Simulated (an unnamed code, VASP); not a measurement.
# How long does HSE06 take for YSi?

The system is a crystal of composition YSi. A run at the HSE06 level (4 atoms, 4×4×4 k mesh) needed 61 min in VASP, with 1 MPI rank on an Intel Xeon Platinum 8375C (Ice Lake).

Cell: 4 atoms, space group Cmcm, edges of 5.702, 5.702 and 3.834 Å, angles of 90°, 90° and 135.8°, 21.71 Å³ per atom. Single points with forces and stress, run with VASP 6.6.1. Settings: no spin polarisation.

| Method | Basis | k mesh | Gap (eV) | Pressure (GPa) | Largest force (eV/Å) | Wall time | Hardware | Notes |
| --- | --- | --- | --- | --- | --- | --- | --- | --- |
| PBE | PAW (Si, Y_sv), 520 eV | 7×7×7 | none | −0.1 | 0.042 | 2.4 min | 1 MPI rank, Intel Xeon 6975P-C (Granite Rapids) | also fields on a grid |
| r²SCAN | PAW (Si, Y_sv), 550 eV | 4×4×6 | none | 0.1 | 0.050 | 4.7 min | 1 MPI rank, Intel Xeon |  |
| HF | PAW (Si, Y_sv), 400 eV | 4×4×4 | none | 6.3 | 0.190 | 66 min | 1 MPI rank, AMD EPYC 7R13 (Zen 3) |  |
| HSE06 | PAW (Si, Y_sv), 400 eV | 4×4×4 | none | −1.0 | 0.092 | 61 min | 1 MPI rank, Intel Xeon Platinum 8375C (Ice Lake) | also fields on a grid |
| PBE0 | PAW (Si, Y_sv), 400 eV | 4×4×4 | none | −1.3 | 0.054 | 40 min | 1 MPI rank, Intel Xeon Platinum 8559C (Emerald Rapids) |  |
| r²SCAN50 | PAW (Si, Y_sv), 440 eV | 4×4×4 | none | −1.8 | 0.088 | 82 min | 1 MPI rank, Intel Xeon Platinum 8375C (Ice Lake) | also fields on a grid |

No ratio to PBE is drawn for the higher levels, since the runs differ in hardware and settings. The times of r²SCAN, HF, HSE06, PBE0 and r²SCAN50 include a first step with PBE, which took 58 s, 24 s, 32 s, 21 s and 30 s.

The starting cell is the same as above. Relaxations of cell and atoms, computed with the unnamed code. Settings: a 7×7×7 k mesh; no spin polarisation.

| Method | Basis | Relaxed volume (Å³/atom) | Gap (eV) | Notes |
| --- | --- | --- | --- | --- |
| PBE | PAW, 420 eV | 21.71 | none |  |
| r²SCAN | PAW, 500 eV | 21.74 | none | also fields on a grid |

Each step of the HSE06 run was launched with `mpirun -np 1 vasp_std > vasp.out`.

Times are wall-clock times, each measured once on a host shared with other jobs, which makes it rough. The unnamed code was a development build of December 2026. The results hold for the settings shown, and need not be converged.
